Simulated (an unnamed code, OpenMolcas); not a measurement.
# The cost of calculations on CHBr3

CHBr3 has 5 atoms, and is taken here with a charge of +1 and with spin multiplicity 2. A run at the CCSD(T)/def2-SVP level (115 basis functions) finished in 9.7 min in the unnamed code, on 1 thread of an Arm Neoverse V2.

Neighbour distances: C–Br 1.92 Å, C–H 1.08 Å. Single points, computed with the unnamed code. Settings: def2-SVP (115 functions); unrestricted. Each one ran with 1 thread of an Arm Neoverse V2.

| Method | Energy (hartree) | Correlation energy (hartree) | Wall time | Notes |
| --- | --- | --- | --- | --- |
| PBE | −7758.63375 | – | 24 s |  |
| revPBE | −7759.16898 | – | 23 s |  |
| r²SCAN | −7759.77992 | – | 52 s |  |
| HF | −7754.31778 | – | 2.2 min |  |
| B3LYP | −7759.90199 | – | 65 s |  |
| PBE0 | −7758.88087 | – | 39 s |  |
| ωB97X | −7759.87715 | – | 5.4 min |  |
| B2PLYP | −7758.57786 | – | 1.7 min | 28 frozen orbitals |
| MP2 | −7755.13180 | −0.81402 | 2.4 min | 28 frozen orbitals |
| CCSD(T) | −7755.17883 | −0.86106 | 9.7 min | 28 frozen orbitals |

No ratio to PBE is drawn for the higher levels, because of different settings or searches for a lower state. MP2 gives 95 % of the correlation energy of CCSD(T). The T1 diagnostic reaches 0.053, so coupled cluster is less dependable here than usual.

The geometry is the same as above. Single points, computed with OpenMolcas 26.06. Settings: def2-SVP (115 functions); unrestricted. Each one ran with 1 thread of an Arm Neoverse N1.

| Method | Energy (hartree) |
| --- | --- |
| PBE | −7758.63375 |
| r²SCAN | −7759.78004 |
| HF | −7754.30295 |
| B3LYP | −7759.90200 |

The CCSD(T) run was launched with `dft run in.yaml --threads 1 --pin off --max-ram 3480MiB --events-out events.jsonl --progress --plain --runs-dir runs`.

Times are wall-clock times, each measured once on a host shared with other jobs, which makes it rough. The times of the unnamed code are those of a development build of December 2026. Unless noted, its times include a search for a lower state from other starts. The results hold for the settings shown, and need not be converged.
